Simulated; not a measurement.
# SiAsH3: results and run times by method

SiAsH3 has 5 atoms, and is taken here with a charge of +1 and with spin multiplicity 4, which need not be its ground state. A run at the CCSDT(Q)/cc-pVDZ level (60 basis functions) finished in 75 s, on 1 thread of an Intel Xeon at 2.5 GHz.

Neighbour distances: Si–As 2.34 Å, As–H 1.52 Å, Si–H 1.50 Å. Single points, run with an electronic-structure code. Settings: cc-pVDZ (60 functions); unrestricted. Each run used 1 thread of an Intel Xeon at 2.5 GHz.

| Method | Energy (hartree) | Correlation energy (hartree) | Wall time | Notes |
| --- | --- | --- | --- | --- |
| PBE | −2526.19151 | – | 5.5 s |  |
| r²SCAN | −2526.64532 | – | 11 s |  |
| HF | −2524.45208 | – | 7.0 s |  |
| B3LYP | −2526.73941 | – | 6.0 s |  |
| PBE0 | −2526.28754 | – | 7.0 s |  |
| ωB97M-V | −2526.51703 | – | 21 s |  |
| B2PLYP | −2526.12567 | – | 8.0 s | 19 frozen orbitals |
| RPA@PBE | −2524.75224 | −0.33324 | 7.0 s | 19 frozen orbitals |
| CCSD(T) | −2524.64576 | −0.19368 | 11 s | 19 frozen orbitals |
| CCSDT(Q) | −2524.64734 | −0.19527 | 75 s | 19 frozen orbitals |

No ratio to PBE is drawn for the higher levels, because of searches for a lower state. CCSDT(Q) lies 1.58 millihartree below CCSD(T). A busy host probably lengthened the run of HF.

The CCSDT(Q) run was launched with `dft run in.yaml --threads 1 --pin off --events-out ev --progress --plain --max-ram 2393MiB`.

Each time is the wall time of a single run on a shared host, where other jobs can slow it. The times of the program are those of a development build of December 2026. Unless noted, its times include a search for a lower state from other starts. The results hold for the settings shown, and need not be converged.
